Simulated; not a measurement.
# How long does CCSD(T) take for CH6AlNOSSi?

CH6AlNOSSi (SMILES NC1[O][Al]([SH])[SiH2]1) has 12 atoms, and is taken here as neutral and with spin multiplicity 1. A run at the CCSD(T)/def2-TZVPP level (303 basis functions) took 15 s, on one NVIDIA H100 GPU and 2 threads of an AMD EPYC 7R13 (Zen 3). Every run below took under a minute.

Neighbour distances include: Al–S 2.18 Å, Al–Si 2.39 Å, Al–O 1.72 Å, Si–C 1.95 Å. Single points, computed with an electronic-structure code. Each run used one NVIDIA H100 GPU and 2 threads of an AMD EPYC 7R13 (Zen 3).

| Method | Basis | Energy (hartree) | Correlation energy (hartree) | HOMO–LUMO gap (eV) | Dipole (D) | Wall time | Notes |
| --- | --- | --- | --- | --- | --- | --- | --- |
| PBE-D4 | def2-TZVPP (303 functions) | −1101.33306 | – | 3.83 | 1.13 | 6.5 s | also forces |
| r²SCAN-D4 | def2-TZVPP (303 functions) | −1101.80836 | – | 4.27 | 1.23 | 8.0 s | also forces |
| B3LYP-D4 | def2-TZVPP (303 functions) | −1102.05362 | – | 5.46 | 1.37 | 4.2 s | also forces |
| PBE0-D4 | def2-TZVPP (303 functions) | −1101.41966 | – | 5.82 | – | 6.5 s |  |
| ωB97X-V | def2-TZVPP (303 functions) | −1101.77419 | – | 10.01 | – | 11 s |  |
| B2PLYP | def2-TZVPP (303 functions) | −1101.48167 | – | – | – | 13 s | 18 frozen orbitals |
| MP2 | def2-QZVPP (561 functions) | −1100.31111 | −1.05980 | – | – | 13 s | 18 frozen orbitals |
| CCSD(T) | def2-TZVPP (303 functions) | −1100.29788 | −1.08130 | – | – | 15 s | 18 frozen orbitals |

No ratio to PBE-D4/def2-TZVPP is drawn for the higher levels, because of different settings or a GPU on a shared host.

The CCSD(T)/def2-TZVPP run was launched with `dft run in.yaml --threads 2 --pin off --events-out ev --progress --plain --max-ram 32768MiB --backend cuda --devices 0, --max-vram 18GiB`.

Each time is the wall time of a single run on a host shared with other jobs, which makes it rough. Other jobs may have used the GPU too. The program was a development build of December 2026, and later builds may differ in speed. Unless noted, its times include a search for a lower state from other starts. The results hold for the settings shown, and need not be converged.
